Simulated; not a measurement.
# How long does CCSD(T) take for CHAuO2?

CHAuO2 has 5 atoms, and is taken here as neutral and with spin multiplicity 1. A run at the CCSD(T)/def2-TZVPP level (163 basis functions) took 53 s, on 4 threads of an Arm Neoverse V1, building on an earlier run. Every run below took under a minute.

Neighbour distances: Au–O 1.94 Å, Au–C 1.86 Å, C–O 1.15 Å, O–H 0.97 Å. Single points, run with an electronic-structure code. Settings: no search from other starts; core potential; started from an earlier run. Each one ran with 4 threads of an Arm Neoverse V1.

| Method | Basis | Energy (hartree) | Correlation energy (hartree) | HOMO–LUMO gap (eV) | Wall time | Notes |
| --- | --- | --- | --- | --- | --- | --- |
| PBE-D4 | def2-TZVP (139 functions) | −324.85660 | – | 3.42 | 0.85 s |  |
| revPBE-D4 | def2-TZVP (139 functions) | −325.05086 | – | 3.43 | 0.85 s |  |
| r²SCAN-D4 | def2-TZVP (139 functions) | −324.97427 | – | 3.83 | 1.9 s |  |
| HF | def2-TZVP (139 functions) | −323.05433 | – | 12.21 | 0.55 s |  |
| B3LYP-D4 | def2-TZVP (139 functions) | −325.05479 | – | 5.14 | 1.1 s |  |
| CAM-B3LYP-D4 | def2-TZVP (139 functions) | −324.88767 | – | 8.00 | 1.2 s |  |
| ωB97M-V | def2-TZVP (139 functions) | −324.85861 | – | 9.85 | 4.0 s |  |
| PBE-QIDH | def2-TZVP (139 functions) | −324.57186 | – | – | 2.0 s | 3 frozen orbitals |
| MP2 | def2-TZVP (139 functions) | −324.13811 | −1.08377 | – | 0.90 s | 3 frozen orbitals |
| RPA@PBE | def2-TZVP (139 functions) | −324.49272 | −1.50814 | – | 2.1 s | 3 frozen orbitals |
| CCSD(T) | def2-TZVPP (163 functions) | −324.32477 | −1.26681 | – | 53 s | 3 frozen orbitals |

No ratio to PBE-D4/def2-TZVP is drawn for the higher levels, because of different settings or a start from an earlier run.

The CCSD(T)/def2-TZVPP run was launched with `dft run in.yaml --threads 4 --pin off --events-out ev --progress --plain --max-ram 3916MiB`.

Times are wall-clock times, each measured once on a host shared with other jobs, which makes it rough. The program was a development build of December 2026, and later builds may differ in speed. Results belong to these settings; their convergence is not shown here.
